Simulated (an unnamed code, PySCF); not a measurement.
# C4H7N3O: results and run times by method

C4H7N3O (SMILES COc1cn(C)nn1) has 15 atoms, and is taken here as neutral and with spin multiplicity 1. An NMR calculation at the PBE0/pcSseg-1 level (171 basis functions) finished in PySCF.

Neighbour distances include: C–O 1.34 to 1.41 Å, N–N 1.29 to 1.32 Å, C–N 1.35 to 1.43 Å, C–C 1.39 Å. Single points, run with the unnamed code. Each one ran with 4 threads of an Arm Neoverse V1.
- r²SCAN-D4 (def2-SVP, 147 functions; no search from other starts): 1.9 s; energy −395.55182 hartree
- HF (STO-3G, 47 functions): 0.20 s; energy −388.71274 hartree

No ratio is drawn from the two times, since the runs differ in settings.

Another geometry was used too. Neighbour distances include: C–O 1.34 to 1.42 Å, N–N 1.29 to 1.32 Å, C–N 1.35 to 1.43 Å, C–C 1.39 Å. NMR calculation with field gradients and fields on a grid, computed with PySCF 2.14.0 (with in-house routines). Settings: pcSseg-1 (171 functions); density fitting; PBE0. Result: mean C shielding 92.9 ppm, mean H shielding 27.13 ppm, HOMO–LUMO gap 6.54 eV.

The r²SCAN-D4/def2-SVP run was launched with `dft run input.yaml --threads 4 --pin off --max-ram 7830MiB --events-out events.jsonl --progress --plain --runs-dir runs`.

Times are wall-clock times, each measured once on a host shared with other jobs, which makes it rough. The unnamed code was a development build of December 2026, and later builds may differ in speed. Unless noted, its times include a search for a lower state from other starts. The results hold for the settings shown, and need not be converged.
